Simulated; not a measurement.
# The cost of calculations on Zr2Cl8

Zr2Cl8 has 10 atoms, and is taken here as neutral and with spin multiplicity 1. A run at the CCSD(T)/def2-TZVP level (376 basis functions) took 47 s, on one NVIDIA H100 GPU and 2 threads of an AMD EPYC 7R13 (Zen 3), building on an earlier run. Every run below took under a minute.

Neighbour distances: Zr–Zr 3.63 Å, Zr–Cl 2.32 to 3.16 Å. Single points, run with an electronic-structure code. Settings: no search from other starts.

| Method | Basis | Energy (hartree) | Correlation energy (hartree) | HOMO–LUMO gap (eV) | Dipole (D) | Wall time | Hardware | Notes |
| --- | --- | --- | --- | --- | --- | --- | --- | --- |
| BLYP-D4 | def2-TZVP (376 functions) | −3776.44844 | – | 3.62 | – | 14 s | 1 × NVIDIA H100 + 2 threads, AMD EPYC 7R13 (Zen 3) | core potential; started from an earlier run |
| PBE-D4 | def2-TZVP (376 functions) | −3775.03572 | – | 3.66 | – | 11 s | 1 × NVIDIA H100 + 2 threads, AMD EPYC 7R13 (Zen 3) | core potential; started from an earlier run |
| r²SCAN-D4 | def2-TZVP (376 functions) | −3776.31614 | – | 4.07 | 1.37 | 13 s | 1 × NVIDIA H100 + 2 threads, AMD EPYC 7R13 (Zen 3) | core potential; started from an earlier run; also forces |
| HF | STO-3G (126 functions) | −10644.10542 | – | 12.60 | – | 4.7 s | 2 threads, AMD EPYC 7R13 (Zen 3) |  |
| B3LYP-D4 | def2-TZVP (376 functions) | −3776.66088 | – | 5.22 | – | 14 s | 1 × NVIDIA H100 + 2 threads, AMD EPYC 7R13 (Zen 3) | core potential; started from an earlier run |
| BHLYP-D4 | def2-TZVP (376 functions) | −3776.33187 | – | 7.72 | – | 9.0 s | 1 × NVIDIA H100 + 2 threads, AMD EPYC 7R13 (Zen 3) | core potential; started from an earlier run |
| PBE0-D4 | def2-SVP (206 functions) | −3774.00534 | – | 5.63 | – | 14 s | 2 threads, AMD EPYC 7R13 (Zen 3) | core potential; started from an earlier run |
| RPA@PBE | def2-TZVP (376 functions) | −3772.99165 | −3.33669 | – | – | 12 s | 1 × NVIDIA H100 + 2 threads, AMD EPYC 7R13 (Zen 3) | 40 frozen orbitals; core potential; started from an earlier run |
| CCSD(T) | def2-TZVP (376 functions) | −3772.13972 | −2.31649 | – | – | 47 s | 1 × NVIDIA H100 + 2 threads, AMD EPYC 7R13 (Zen 3) | 40 frozen orbitals; core potential; started from an earlier run |

No ratio to PBE-D4/def2-TZVP is drawn for the higher levels, because of different hardware or settings or a start from an earlier run. A busy host probably lengthened several of these runs.

The CCSD(T)/def2-TZVP run was launched with `dft run in.yaml --threads 2 --pin off --events-out ev --progress --plain --max-ram 32768MiB --backend cuda --devices 0, --max-vram 18GiB`.

Each time is the wall time of a single run on a shared host, where other jobs can slow it. Other jobs may have used the GPU too. The program was a development build of December 2026, and later builds may differ in speed. Results belong to these settings; their convergence is not shown here.
